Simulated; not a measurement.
What r²SCAN50 and r²SCAN0 cost for SiN3H7O

SiN3H7O (SMILES N[Si](N)(N)O) has 12 atoms, and is taken here as neutral and with spin multiplicity 3, which need not be its ground state. A run at the r²SCAN0/def2-SVP level (109 basis functions) took 6.0 s, on 4 threads of an Arm Neoverse V1.

Neighbour distances: Si–O 1.62 Å, Si–N 1.71 Å, O–H 1.00 Å, N–H 0.98 to 1.04 Å. The geometry need not be a minimum. Single point, run with an electronic-structure code. Settings: def2-SVP (109 functions); unrestricted. r²SCAN0 took 6.0 s on 4 threads of an Arm Neoverse V1. Result: energy −532.61971 hartree.

Another geometry was used too. Neighbour distances: Si–O 1.67 Å, Si–N 1.65 to 1.74 Å, O–H 0.93 Å, N–H 0.94 to 1.08 Å. The geometry need not be a minimum. Single point, run with an electronic-structure code. Settings: def2-SVP (109 functions); unrestricted. r²SCAN50-D4 took 4.8 s on 4 threads of an Arm Neoverse V1. Result: energy −532.56815 hartree.

The r²SCAN0 run was launched with:
    dft run in.yaml --threads 4 --pin off --events-out ev --progress --plain --max-ram 10444MiB

Each time is the wall time of a single run on a shared host, where other jobs can slow it. The program was a development build of December 2026, and later builds may differ in speed. Unless noted, its times include a search for a lower state from other starts. Results belong to these settings; their convergence is not shown here.
